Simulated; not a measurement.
# The cost of calculations on C2H9AlGe

C2H9AlGe (SMILES [CH3][AlH][CH2][GeH3]) has 13 atoms, and is taken here as neutral and with spin multiplicity 1. A run at the CCSD(T)/def2-TZVPP level (278 basis functions) needed 4.6 min, on 4 threads of an Arm Neoverse V1.

Neighbour distances include: Ge–C 1.96 Å, Al–C 1.95 Å, Ge–H 1.54 Å, Al–H 1.59 Å. Single points, computed with an electronic-structure code. Hardware for each run: 4 threads of an Arm Neoverse V1.

| Method | Basis | Energy (hartree) | Correlation energy (hartree) | HOMO–LUMO gap (eV) | Dipole (D) | Wall time | Notes |
| --- | --- | --- | --- | --- | --- | --- | --- |
| PBE-D4 | def2-TZVPP (278 functions) | −2400.51919 | – | 4.74 | 0.98 | 3.3 s | also forces |
| r²SCAN-D4 | def2-TZVPP (278 functions) | −2401.00609 | – | 5.32 | 1.00 | 7.0 s | also forces |
| B3LYP-D4 | def2-TZVPP (278 functions) | −2401.18970 | – | 6.28 | 0.98 | 7.0 s | also forces |
| PBE0-D4 | def2-TZVPP (278 functions) | −2400.61873 | – | 6.72 | – | 4.4 s |  |
| ωB97X-V | def2-TZVPP (278 functions) | −2400.84248 | – | 10.91 | – | 11 s |  |
| B2PLYP | def2-TZVPP (278 functions) | −2400.52334 | – | – | – | 7.5 s | 16 frozen orbitals |
| MP2 | def2-QZVPP (543 functions) | −2399.34723 | −0.99863 | – | – | 34 s | 16 frozen orbitals |
| CCSD(T) | def2-TZVPP (278 functions) | −2399.07922 | −0.78382 | – | – | 4.6 min | 16 frozen orbitals |

On like hardware and at like settings, r²SCAN-D4/def2-TZVPP took about 2.1 times as long as PBE-D4/def2-TZVPP, and B3LYP-D4/def2-TZVPP about 2.1 times. No ratio to PBE-D4/def2-TZVPP is drawn for the other higher levels, since the runs differ in settings.

The CCSD(T)/def2-TZVPP run was launched with `dft run in.yaml --threads 4 --pin off --events-out ev --progress --plain --max-ram 10444MiB`.

Each time is the wall time of a single run on a shared host, where other jobs can slow it. The times of the program are those of a development build of December 2026. Unless noted, its times include a search for a lower state from other starts. Results belong to these settings; their convergence is not shown here.
